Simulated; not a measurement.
The cost of calculations on C4H13Cl2GaSn

C4H13Cl2GaSn has 21 atoms, and is taken here as neutral and with spin multiplicity 1. A run at the CCSD(T)/def2-TZVPP level (488 basis functions) finished in 33 s, on one NVIDIA H100 GPU and 11 threads of an AMD EPYC 7R13 (Zen 3). Every run below took under a minute.

Neighbour distances include: Ga–Sn 2.91 Å, Sn–C 2.13 to 2.15 Å, Ga–Cl 2.17 Å, Ga–C 2.06 Å. The geometry comes from a search for a transition state. Single points, run with an electronic-structure code. Settings: core potential. Each one ran with one NVIDIA H100 GPU and 11 threads of an AMD EPYC 7R13 (Zen 3).

Method     Basis                       Energy (hartree)  Correlation energy (hartree)  HOMO–LUMO gap (eV)  Wall time  Notes
BLYP-D4    def2-TZVPP (488 functions)  −3219.91767       –                             –                   1.8 s
PBE-D4     def2-TZVPP (488 functions)  −3219.09312       –                             –                   1.8 s
B97M-V     def2-TZVPP (488 functions)  −3219.38988       –                             –                   2.3 s
r²SCAN-D4  def2-TZVPP (488 functions)  −3219.90411       –                             –                   1.9 s
B3LYP-D4   def2-TZVPP (488 functions)  −3220.18116       –                             –                   1.9 s
PBE0-D4    def2-TZVPP (488 functions)  −3219.25210       –                             5.61                1.9 s
ωB97M-V    def2-TZVPP (488 functions)  −3219.68002       –                             –                   2.5 s
PBE-QIDH   def2-TZVPP (488 functions)  −3218.52230       –                             –                   2.6 s      27 frozen orbitals
MP2        def2-QZVPP (929 functions)  −3217.11026       −2.23341                      –                   7.0 s      27 frozen orbitals
RPA@PBE    def2-TZVPP (488 functions)  −3217.40135       −2.71585                      –                   3.0 s      27 frozen orbitals
CCSD(T)    def2-TZVPP (488 functions)  −3216.63389       −1.83191                      –                   33 s       27 frozen orbitals

No ratio to PBE-D4/def2-TZVPP is drawn for the higher levels, because of different settings or a GPU on a shared host.

The CCSD(T)/def2-TZVPP run was launched with:
    dft run in.yaml --threads 11 --pin off --events-out ev --progress --plain --max-ram 120832MiB --backend cuda --devices 0, --max-vram 75GiB

Each time is the wall time of a single run on a shared host, where other jobs can slow it. The program was a development build of December 2026, and later builds may differ in speed. Unless noted, its times include a search for a lower state from other starts. The results hold for the settings shown, and need not be converged.
